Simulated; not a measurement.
# Timings for C4H4BrF: r²SCAN, CCSD(T) and more

C4H4BrF (SMILES FC1=C(Br)CC1) has 10 atoms, and is taken here as neutral and with spin multiplicity 1. A run at the CCSD(T)/def2-SVP level (122 basis functions) finished in 22 s, on 2 threads of an Intel Xeon at 2.7 GHz. Every run below took under a minute.

Neighbour distances: C–Br 1.87 Å, C–F 1.32 Å, C–C 1.34 to 1.57 Å, C–H 1.10 Å. Single points, run with an electronic-structure code. Hardware for each run: 2 threads of an Intel Xeon at 2.7 GHz.
- MP2 (def2-TZVPP, 259 functions; 14 frozen orbitals): 9.3 s; energy −2826.85775 hartree, correlation energy −1.16855 hartree
- CCSD(T) (def2-SVP, 122 functions; 14 frozen orbitals): 22 s; energy −2826.08727 hartree, correlation energy −1.01088 hartree

No ratio is drawn from the two times, since the runs differ in settings.

Another geometry was used too. Neighbour distances: C–Br 1.88 Å, C–F 1.33 Å, C–C 1.33 to 1.55 Å, C–H 1.09 Å. Single point, run with an electronic-structure code. Settings: def2-SVP (122 functions); no search from other starts. r²SCAN-D4 took 2.0 s on 2 threads of an Intel Xeon at 2.7 GHz. Result: energy −2828.12681 hartree.

The CCSD(T)/def2-SVP run was launched with `dft run input.yaml --threads 2 --pin off --max-ram 4350MiB --events-out events.jsonl --progress --plain --runs-dir runs`.

Each time is the wall time of a single run on a shared host, where other jobs can slow it. The times of the program are those of a development build of December 2026. Unless noted, its times include a search for a lower state from other starts. Results belong to these settings; their convergence is not shown here.
